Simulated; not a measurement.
# What HF and r²SCAN cost for CH3BCl2Ga

CH3BCl2Ga (SMILES ClB[CH2][Ga+][Cl]) has 8 atoms, and is taken here with a charge of +1 and with spin multiplicity 1. A run at the r²SCAN-D4/def2-SVP level (111 basis functions) needed 1.9 s, on 2 threads of an Intel Xeon Platinum 8488C (Sapphire Rapids). Every run below took under ten seconds.

Neighbour distances include: Ga–Cl 2.08 Å, Ga–C 2.10 Å, B–Cl 1.66 Å, B–C 1.60 Å. Single points, computed with an electronic-structure code. Hardware for each run: 2 threads of an Intel Xeon Platinum 8488C (Sapphire Rapids).

| Method | Basis | Energy (hartree) | HOMO–LUMO gap (eV) | Wall time | Notes |
| --- | --- | --- | --- | --- | --- |
| r²SCAN-D4 | def2-SVP (111 functions) | −2909.12430 | 3.13 | 1.9 s | no search from other starts |
| HF | STO-3G (49 functions) | −2873.45606 | – | 0.44 s |  |

No cost ratio is given, since the runs differ in settings.

The r²SCAN-D4/def2-SVP run was launched with `dft run input.yaml --threads 2 --pin off --max-ram 4350MiB --events-out events.jsonl --progress --plain --runs-dir runs`.

Times are wall-clock times, each measured once on a shared host, where other jobs can slow it. The program was a development build of December 2026, and later builds may differ in speed. Unless noted, its times include a search for a lower state from other starts. Results belong to these settings; their convergence is not shown here.
